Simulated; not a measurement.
# The cost of calculations on Zn2SeS

The system is a crystal of composition Zn2SeS. A relaxation of cell and atoms at the r²SCAN+rVV10 level (8 atoms, 12×12×2 k mesh) needed 48 s, on 4 threads of an Arm Neoverse V1.

Starting cell: 8 atoms, space group P6_3/mmc, edges of 3.645, 3.645 and 11.886 Å, angles of 90°, 90° and 120°, 17.10 Å³ per atom. Relaxation of cell and atoms, run with an electronic-structure code. Further output: fields on a grid. Settings: plane waves to 500 eV with PAW; a 12×12×2 k mesh; no spin polarisation. r²SCAN+rVV10 took 48 s on 4 threads of an Arm Neoverse V1. Result: relaxed volume 17.32 Å³/atom, gap 0.30 eV.

Starting cell: 8 atoms, space group P1, edges of 3.615, 3.628 and 11.961 Å, angles of 91.3°, 88.5° and 118.7°, 17.19 Å³ per atom. Relaxation of cell and atoms, computed with an electronic-structure code. Settings: plane waves to 420 eV with PAW; a 6×6×2 k mesh; no spin polarisation. PBEsol took 2.8 min on 4 threads of an Arm Neoverse V1. Result: relaxed volume 18.90 Å³/atom, gap 0.74 eV.

The r²SCAN+rVV10 run was launched with `dft run input.yaml --threads 4 --pin off --max-ram 4608MiB --backend cpu --events-out ev --progress --plain --runs-dir out`.

Each time is the wall time of a single run on a shared host, where other jobs can slow it. The times of the program are those of a development build of December 2026. Gaps are read on the k mesh, which can miss the band edges. Results belong to these settings; their convergence is not shown here.
